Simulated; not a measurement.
C2InTe: results and run times by method

C2InTe (SMILES [C-]1=[C]2[Te][In]12) has 4 atoms, and is taken here with a charge of −1 and with spin multiplicity 1. A run at the CCSD(T)/def2-SVPD level (107 basis functions) finished in 45 s, on 1 thread of an AMD EPYC (Zen 3). Every run below took under a minute.

Neighbour distances: In–Te 3.41 Å, C–Te 2.08 Å, In–C 2.36 to 2.45 Å, C–C 1.27 Å. Single points, computed with an electronic-structure code. Settings: core potential. Each one ran with 1 thread of an AMD EPYC (Zen 3).

Method   Basis                        Energy (hartree)  Correlation energy (hartree)  HOMO–LUMO gap (eV)  Wall time  Notes
PBE0     def2-TZVPD (189 functions)   −534.33194        –                             3.36                27 s       also forces
MP2      def2-TZVPPD (189 functions)  −533.02045        −1.04342                      –                   27 s       10 frozen orbitals
CCSD(T)  def2-SVPD (107 functions)    −532.38266        −0.50848                      –                   45 s       10 frozen orbitals

No ratio to PBE0/def2-TZVPD is drawn for MP2/def2-TZVPPD or CCSD(T)/def2-SVPD, since the runs differ in settings.

Another geometry was used too. Neighbour distances: In–Te 2.82 Å, C–Te 2.11 Å, In–C 2.33 to 2.58 Å, C–C 1.24 Å. Single point, run with an electronic-structure code. Settings: def2-SVPD (107 functions); no search from other starts; core potential. r²SCAN-D4 took 7.2 s on 1 thread of an AMD EPYC (Zen 3). Result: energy −534.44020 hartree.

The CCSD(T)/def2-SVPD run was launched with:
    dft run input.yaml --threads 1 --pin off --max-ram 2610MiB --events-out events.jsonl --progress --plain --runs-dir runs

Times are wall-clock times, each measured once on a shared host, where other jobs can slow it. The times of the program are those of a development build of December 2026. Unless noted, its times include a search for a lower state from other starts. Results belong to these settings; their convergence is not shown here.
